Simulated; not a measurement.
# Timings for Zn4H14S4: PBE and PBE0

Zn4H14S4 has 22 atoms, and is taken here with a charge of +1 and with spin multiplicity 2. A run at the PBE0-D4/def2-TZVP level (424 basis functions) needed 5.5 s, on one NVIDIA H100 GPU and 2 threads of an AMD EPYC 7R13 (Zen 3).

Neighbour distances: Zn–S 2.49 to 2.50 Å, Zn–H 1.57 to 1.60 Å, S–H 1.36 to 1.37 Å. No bond of normal length joins Zn3H7S and ZnH7S3, which come within 2.49 Å. Single points, run with an electronic-structure code. Settings: def2-TZVP (424 functions); unrestricted; no search from other starts; density fitting. Hardware for each run: one NVIDIA H100 GPU and 2 threads of an AMD EPYC 7R13 (Zen 3).
- PBE-D4 (started from an earlier run): 3.8 s; energy −8716.71229 hartree
- PBE0-D4: 5.5 s; energy −8716.90392 hartree

No cost ratio is given, since the runs differ in settings.

The PBE0-D4 run was launched with `dft run in.yaml --threads 2 --pin off --events-out ev --progress --plain --max-ram 20480MiB --backend cuda --devices 0, --max-vram 18GiB`.

Each time is the wall time of a single run on a shared host, where other jobs can slow it. Other jobs may have used the GPU too. The times of the program are those of a development build of December 2026. Results belong to these settings; their convergence is not shown here.
